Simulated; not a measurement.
# Timings for Ga3AlSb4: PBE, HSE06 and more

The system is a crystal of composition Ga3AlSb4. A run at the HSE06 level (8 atoms, 4×4×4 k mesh) needed 2.0 min, on one NVIDIA H100 GPU and 2 threads of an AMD EPYC 7R13 (Zen 3).

Cell: 8 atoms, space group R3m, edges of 14.396 Å, angles of 17.4°, 29.00 Å³ per atom. Single points with forces, stress and bands on a path, run with an electronic-structure code. Settings: no spin polarisation.

| Method | Basis | k mesh | Gap (eV) | Pressure (GPa) | Largest force (eV/Å) | Wall time | Hardware | Notes |
| --- | --- | --- | --- | --- | --- | --- | --- | --- |
| PBE | PAW, 420 eV | 8×8×8 | 0.17 | 1.7 | 0.054 | 71 s | 2 threads, AMD EPYC 7R13 (Zen 3) | also fields on a grid |
| r²SCAN | PAW, 500 eV | 8×8×8 | 0.56 | 0.0 | 0.004 | 64 s | 2 threads, AMD EPYC 7R13 (Zen 3) |  |
| HSE06 | PAW, 420 eV | 4×4×4 | 0.89 | 0.2 | 0.036 | 2.0 min | 1 × NVIDIA H100 + 2 threads, AMD EPYC 7R13 (Zen 3) | also fields on a grid |
| PBE0 | PAW, 420 eV | 4×4×4 | 1.43 | 0.0 | 0.030 | 1.8 min | 1 × NVIDIA H100 + 2 threads, AMD EPYC 7R13 (Zen 3) |  |

No ratio to PBE is drawn for r²SCAN, HSE06 or PBE0, since the runs differ in hardware or settings.

Starting cell: 8 atoms, space group R3m, edges of 14.557 Å, angles of 17.4°, 30.05 Å³ per atom. Relaxation of cell and atoms, run with an electronic-structure code. Settings: plane waves to 500 eV with PAW; a 6×6×6 k mesh; no spin polarisation. r²SCAN took 2.5 min on 2 threads of an AMD EPYC 7R13 (Zen 3). Result: relaxed volume 29.00 Å³/atom, gap 0.56 eV.

The r²SCAN (relaxation) run was launched with `dft run input.yaml --threads 2 --pin off --max-ram 20275MiB --backend cpu --events-out ev --progress --plain --runs-dir out`.

Times are wall-clock times, each measured once on a host shared with other jobs, which makes it rough. Other jobs may have used the GPU too. The program was a development build of December 2026, and later builds may differ in speed. Gaps are read on the k mesh, which can miss the band edges. The results hold for the settings shown, and need not be converged.
